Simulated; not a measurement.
# C2H2GeSi at 2 levels of theory: results, times and hardware

C2H2GeSi (SMILES [SiH2]=C=[C]=[Ge]) has 6 atoms, and is taken here as neutral and with spin multiplicity 1. A run at the r²SCAN-D4/def2-SVP level (88 basis functions) finished in 2.5 s, on 2 threads of an Intel Xeon at 2.5 GHz (Skylake/Cascade Lake). Every run below took under ten seconds.

Neighbour distances: Ge–C 1.83 Å, Si–C 1.76 Å, C–C 1.26 Å, Si–H 1.45 Å. Single points, run with an electronic-structure code. Each run used 2 threads of an Intel Xeon at 2.5 GHz (Skylake/Cascade Lake).

| Method | Basis | Energy (hartree) | Wall time | Notes |
| --- | --- | --- | --- | --- |
| r²SCAN-D4 | def2-SVP (88 functions) | −2443.27893 | 2.5 s | no search from other starts |
| HF | STO-3G (39 functions) | −2413.08393 | 0.89 s |  |

No ratio is drawn from the two times, since the runs differ in settings.

The r²SCAN-D4/def2-SVP run was launched with `dft run input.yaml --threads 2 --pin off --max-ram 4350MiB --events-out events.jsonl --progress --plain --runs-dir runs`.

Each time is the wall time of a single run on a host shared with other jobs, which makes it rough. The times of the program are those of a development build of December 2026. Unless noted, its times include a search for a lower state from other starts. Results belong to these settings; their convergence is not shown here.
